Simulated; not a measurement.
Si2H7OCl: results and run times by method

Si2H7OCl has 11 atoms, and is taken here as neutral and with spin multiplicity 1. A run at the CCSD(T)/def2-TZVPP level (255 basis functions) needed 2.4 min, on 4 threads of an Intel Xeon at 2.5 GHz. Every run below took under five minutes.

Neighbour distances: Si–O 1.63 to 1.64 Å, Cl–H 1.28 Å, Si–H 1.48 to 1.49 Å. No bond of normal length joins Si2H6O and HCl, which come within 2.05 Å. The geometry need not be a minimum. Single points, run with an electronic-structure code. Hardware for each run: 4 threads of an Intel Xeon at 2.5 GHz.

Method     Basis                       Energy (hartree)  Correlation energy (hartree)  HOMO–LUMO gap (eV)  Wall time  Notes
LDA        def2-TZVPP (255 functions)  −1114.33614       –                             –                   3.6 s
PBE-D4     def2-TZVPP (255 functions)  −1118.17489       –                             –                   5.5 s
B97M-V     def2-TZVPP (255 functions)  −1118.46930       –                             –                   14 s
r²SCAN-D4  def2-TZVPP (255 functions)  −1118.63570       –                             –                   8.0 s
HF         STO-3G (39 functions)       −1103.69650       –                             –                   0.26 s
B3LYP-D4   def2-TZVPP (255 functions)  −1118.84248       –                             –                   6.0 s
PBE0-D4    def2-TZVPP (255 functions)  −1118.27849       –                             8.46                6.5 s
ωB97M-V    def2-TZVPP (255 functions)  −1118.65199       –                             –                   14 s
B2PLYP     def2-TZVPP (255 functions)  −1118.33663       –                             –                   9.5 s      16 frozen orbitals
MP2        def2-QZVPP (477 functions)  −1117.25772       −0.75748                      –                   40 s       16 frozen orbitals
RPA@PBE    def2-TZVPP (255 functions)  −1117.63536       −1.23068                      –                   8.1 s      16 frozen orbitals
CCSD(T)    def2-TZVPP (255 functions)  −1117.25103       −0.78685                      –                   2.4 min    16 frozen orbitals

On like hardware and at like settings, B2PLYP/def2-TZVPP took about 1.7 times as long as PBE-D4/def2-TZVPP, RPA@PBE/def2-TZVPP about 1.5 times and CCSD(T)/def2-TZVPP about 27 times. No ratio to PBE-D4/def2-TZVPP is drawn for MP2/def2-QZVPP, since the runs differ in settings.

The CCSD(T)/def2-TZVPP run was launched with:
    dft run in.yaml --threads 4 --pin off --events-out ev --progress --plain --max-ram 9574MiB

Each time is the wall time of a single run on a shared host, where other jobs can slow it. The times of the program are those of a development build of December 2026. Unless noted, its times include a search for a lower state from other starts. The results hold for the settings shown, and need not be converged.
